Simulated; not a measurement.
# Timings for SnSiNH2F: HF and r²SCAN

SnSiNH2F has 6 atoms, and is taken here as neutral and with spin multiplicity 1. A run at the r²SCAN-D4/def2-SVP level (82 basis functions) took 1.4 s, on 2 threads of an AMD EPYC 7R43 (Zen 3). Every run below took under ten seconds.

Neighbour distances: Sn–Si 2.80 Å, Sn–F 2.10 Å, Si–N 1.61 Å, N–H 1.00 Å. No bond of normal length joins SnSiNHF and H, which come within 2.14 Å. Single points, run with an electronic-structure code. Hardware for each run: 2 threads of an AMD EPYC 7R43 (Zen 3).

| Method | Basis | Energy (hartree) | HOMO–LUMO gap (eV) | Wall time | Notes |
| --- | --- | --- | --- | --- | --- |
| r²SCAN-D4 | def2-SVP (82 functions) | −659.31175 | 2.20 | 1.4 s | no search from other starts; core potential |
| HF | STO-3G (48 functions) | −6401.63072 | – | 0.49 s |  |

No cost ratio is given, since the runs differ in settings.

The r²SCAN-D4/def2-SVP run was launched with `dft run input.yaml --threads 2 --pin off --max-ram 4350MiB --events-out events.jsonl --progress --plain --runs-dir runs`.

Times are wall-clock times, each measured once on a shared host, where other jobs can slow it. The times of the program are those of a development build of December 2026. Unless noted, its times include a search for a lower state from other starts. Results belong to these settings; their convergence is not shown here.
